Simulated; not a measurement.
# How long does CCSD(T) take for S2O?

S2O (SMILES o1ss1) has 3 atoms, and is taken here as neutral and with spin multiplicity 1. A run at the CCSD(T)/def2-TZVPP level (115 basis functions) finished in 18 s, on 1 thread of an AMD EPYC (Zen 3). Every run below took under a minute.

Neighbour distances: S–S 2.01 Å, S–O 1.68 Å. Single points, computed with an electronic-structure code. Each run used 1 thread of an AMD EPYC (Zen 3).
- r²SCAN-D4 (def2-SVP, 50 functions; no search from other starts): 2.8 s; energy −871.09432 hartree
- HF (STO-3G, 23 functions): 0.53 s; energy −860.10143 hartree

No ratio is drawn from the two times, since the runs differ in settings. A busy host probably lengthened the run of r²SCAN-D4/def2-SVP.

Neighbour distances at the start: S–S 2.08 Å, S–O 1.75 Å. Geometry optimisation, run with an electronic-structure code. Settings: def2-TZVP (105 functions). PBE0-D4 took 8.4 s on 1 thread of an Arm Neoverse V2. Result: energy −871.22177 hartree, dipole 1.05 D.

Another geometry was used too. Neighbour distances: S–S 2.05 Å, S–O 1.72 Å. Single point, run with an electronic-structure code. Settings: def2-TZVPP (115 functions). CCSD(T) (11 frozen orbitals) took 18 s on 1 thread of an AMD EPYC (Zen 3). Result: energy −870.50275 hartree, correlation energy −0.63239 hartree.

The CCSD(T)/def2-TZVPP run was launched with `dft run input.yaml --threads 1 --pin off --max-ram 2610MiB --events-out events.jsonl --progress --plain --runs-dir runs`.

Times are wall-clock times, each measured once on a shared host, where other jobs can slow it. The times of the program are those of a development build of December 2026. Unless noted, its times include a search for a lower state from other starts. Results belong to these settings; their convergence is not shown here.
